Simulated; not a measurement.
# How long does r²SCAN take for LiTaF6?

The system is a crystal of composition LiTaF6. A run at the r²SCAN level (8 atoms, 6×6×6 k mesh) took 24 s, on 4 threads of an Arm Neoverse V1, building on an earlier run. Every run below took under a minute.

Cell: 8 atoms, space group P312, edges of 5.131, 5.131 and 4.796 Å, angles of 90°, 90° and 120°, 13.67 Å³ per atom. Single points, run with an electronic-structure code. Settings: no spin polarisation. Each run used 4 threads of an Arm Neoverse V1.
- PBE (plane waves to 420 eV with PAW; 6×6×4 mesh; also forces and stress): 2.8 s; gap 6.34 eV, pressure 0.0 GPa, largest force 0.000 eV/Å
- PBEsol (plane waves to 420 eV with PAW; 6×6×6 mesh; also forces, stress, bands on a path, DOS, Bader charges, populations and fields on a grid): 47 s; gap 6.28 eV, pressure −3.2 GPa, largest force 0.363 eV/Å
- r²SCAN (plane waves to 500 eV with PAW; 6×6×6 mesh; started from an earlier run; also bands on a path): 24 s; gap 6.87 eV

No ratio to PBE is drawn for r²SCAN, since the runs differ in settings.

The r²SCAN run was launched with `dft run input.yaml --threads 4 --pin off --max-ram 8192MiB --backend cpu --events-out ev --progress --plain --runs-dir out`.

Times are wall-clock times, each measured once on a host shared with other jobs, which makes it rough. The times of the program are those of a development build of December 2026. Gaps are read on the k mesh, which can miss the band edges. Results belong to these settings; their convergence is not shown here.
